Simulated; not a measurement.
# How long does r²SCAN take for CHBBr?

CHBBr (SMILES [B+]=CBr) has 4 atoms, and is taken here with a charge of +1 and with spin multiplicity 1. A run at the r²SCAN-D4/def2-SVP level (65 basis functions) took 4.2 s, on 1 thread of an AMD EPYC (Zen 3). Every run below took under ten seconds.

Neighbour distances: C–Br 1.87 Å, B–C 1.38 Å, C–H 1.10 Å. Single points, computed with an electronic-structure code. Hardware for each run: 1 thread of an AMD EPYC (Zen 3).
- r²SCAN-D4 (def2-SVP, 65 functions; no search from other starts): 4.2 s; energy −2636.74808 hartree
- HF (STO-3G, 29 functions): 1.1 s; energy −2606.50829 hartree

No ratio is drawn from the two times, since the runs differ in settings.

The r²SCAN-D4/def2-SVP run was launched with `dft run input.yaml --threads 1 --pin off --max-ram 2610MiB --events-out events.jsonl --progress --plain --runs-dir runs`.

Times are wall-clock times, each measured once on a shared host, where other jobs can slow it. The times of the program are those of a development build of December 2026. Unless noted, its times include a search for a lower state from other starts. Results belong to these settings; their convergence is not shown here.
